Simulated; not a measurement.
# CH3CuN at 2 levels of theory: results, times and hardware

CH3CuN (SMILES [CH]=[NH+][CuH-]) has 6 atoms, and is taken here as neutral and with spin multiplicity 2. A run at the r²SCAN-D4/def2-SVP level (74 basis functions) needed 2.2 s, on 1 thread of an Intel Xeon 6975P-C (Granite Rapids). Every run below took under ten seconds.

Neighbour distances include: Cu–N 1.86 Å, C–N 1.25 Å, Cu–H 1.47 Å, N–H 1.04 Å. Single points, run with an electronic-structure code. Settings: unrestricted. Each run used 1 thread of an Intel Xeon 6975P-C (Granite Rapids).

| Method | Basis | Energy (hartree) | Wall time | Notes |
| --- | --- | --- | --- | --- |
| r²SCAN-D4 | def2-SVP (74 functions) | −1734.70768 | 2.2 s | no search from other starts |
| HF | STO-3G (31 functions) | −1713.25665 | 4.8 s |  |

No cost ratio is given, since the runs differ in settings. ⟨S²⟩ of the unrestricted determinant reaches 3.27, against 0.75 for a pure spin state.

The r²SCAN-D4/def2-SVP run was launched with `dft run input.yaml --threads 1 --pin off --max-ram 2610MiB --events-out events.jsonl --progress --plain --runs-dir runs`.

Times are wall-clock times, each measured once on a host shared with other jobs, which makes it rough. The times of the program are those of a development build of December 2026. Unless noted, its times include a search for a lower state from other starts. The results hold for the settings shown, and need not be converged.
